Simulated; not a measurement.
# Timings for Zr6In2O15: PBE, r²SCAN and more

The system is a periodic cell of composition Zr6In2O15. A relaxation of cell and atoms at the r²SCAN level (23 atoms, 2×4×4 k mesh) needed 65 s, on 8 threads of an AMD EPYC 9R45 (Zen 5).

Starting cell: 23 atoms, space group Cmm2, edges of 10.125, 5.062 and 5.062 Å, angles of 90°, 11.28 Å³ per atom. Relaxations of cell and atoms, computed with an electronic-structure code. Settings: a 2×4×4 k mesh; no spin polarisation.
- PBE (plane waves to 420 eV with PAW (an earlier set)): 82 s on 8 threads of an Intel Xeon Platinum 8375C (Ice Lake); relaxed volume 12.30 Å³/atom, gap 2.13 eV
- PBEsol (plane waves to 420 eV with PAW (an earlier set)): 63 s on 8 threads of an Intel Xeon Platinum 8375C (Ice Lake); relaxed volume 11.79 Å³/atom, gap 2.07 eV
- r²SCAN (plane waves to 500 eV with PAW (an earlier set)): 65 s on 8 threads of an AMD EPYC 9R45 (Zen 5); relaxed volume 11.97 Å³/atom, gap 2.60 eV

No ratio to PBE is drawn for r²SCAN, since the runs differ in hardware and settings.

The r²SCAN run was launched with `dft run input.yaml --threads 8 --pin off --max-ram 24576MiB --backend cpu --events-out ev --progress --plain --runs-dir out`.

Each time is the wall time of a single run on a shared host, where other jobs can slow it. The program was a development build of December 2026, and later builds may differ in speed. Gaps are read on the k mesh, which can miss the band edges. The results hold for the settings shown, and need not be converged.
